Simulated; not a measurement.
# C4H6Al: results and run times by method

C4H6Al (SMILES [AlH2][CH2]c1c[cH+]1) has 11 atoms, and is taken here with a charge of +1 and with spin multiplicity 1. A run at the CCSD(T)/def2-SVP level (104 basis functions) needed 19 s, on 2 threads of an AMD EPYC (Zen 3). Every run below took under a minute.

Neighbour distances: Al–C 2.06 Å, C–C 1.35 to 1.41 Å, Al–H 1.56 to 1.57 Å, C–H 1.09 to 1.10 Å. Single points, run with an electronic-structure code. Hardware for each run: 2 threads of an AMD EPYC (Zen 3).

| Method | Basis | Energy (hartree) | Correlation energy (hartree) | Wall time | Notes |
| --- | --- | --- | --- | --- | --- |
| MP2 | def2-TZVPP (250 functions) | −397.30551 | −0.67498 | 14 s | 9 frozen orbitals |
| CCSD(T) | def2-SVP (104 functions) | −397.00427 | −0.62975 | 19 s | 9 frozen orbitals |

No ratio is drawn from the two times, since the runs differ in settings.

Another geometry was used too. Neighbour distances: Al–C 2.12 Å, C–C 1.35 to 1.41 Å, Al–H 1.53 Å, C–H 1.07 to 1.10 Å. Single point, computed with an electronic-structure code. Settings: def2-SVP (104 functions); no search from other starts. r²SCAN-D4 took 3.6 s on 2 threads of an AMD EPYC (Zen 3). Result: energy −397.78373 hartree.

The CCSD(T)/def2-SVP run was launched with `dft run input.yaml --threads 2 --pin off --max-ram 4350MiB --events-out events.jsonl --progress --plain --runs-dir runs`.

Each time is the wall time of a single run on a shared host, where other jobs can slow it. The program was a development build of December 2026, and later builds may differ in speed. Unless noted, its times include a search for a lower state from other starts. The results hold for the settings shown, and need not be converged.
